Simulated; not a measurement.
# How long does r²SCAN take for Si2NH4ClF2?

Si2NH4ClF2 (SMILES N[SiH](F)[SiH](F)Cl) has 10 atoms, and is taken here as neutral and with spin multiplicity 1. A run at the r²SCAN-D4/def2-SVP level (116 basis functions) took 2.9 s, on 2 threads of an Arm Neoverse V2.

Neighbour distances include: Si–Cl 2.01 Å, Si–Si 2.29 Å, Si–F 1.61 to 1.62 Å, Si–N 1.71 Å. Single points, run with an electronic-structure code. Each one ran with 2 threads of an Arm Neoverse V2.

| Method | Basis | Energy (hartree) | HOMO–LUMO gap (eV) | Wall time | Notes |
| --- | --- | --- | --- | --- | --- |
| r²SCAN-D4 | def2-SVP (116 functions) | −1295.49436 | 4.96 | 2.9 s | no search from other starts |
| HF | STO-3G (46 functions) | −1278.04592 | – | 0.22 s |  |

No cost ratio is given, since the runs differ in settings.

The r²SCAN-D4/def2-SVP run was launched with `dft run input.yaml --threads 2 --pin off --max-ram 4350MiB --events-out events.jsonl --progress --plain --runs-dir runs`.

Each time is the wall time of a single run on a host shared with other jobs, which makes it rough. The program was a development build of December 2026, and later builds may differ in speed. Unless noted, its times include a search for a lower state from other starts. Results belong to these settings; their convergence is not shown here.
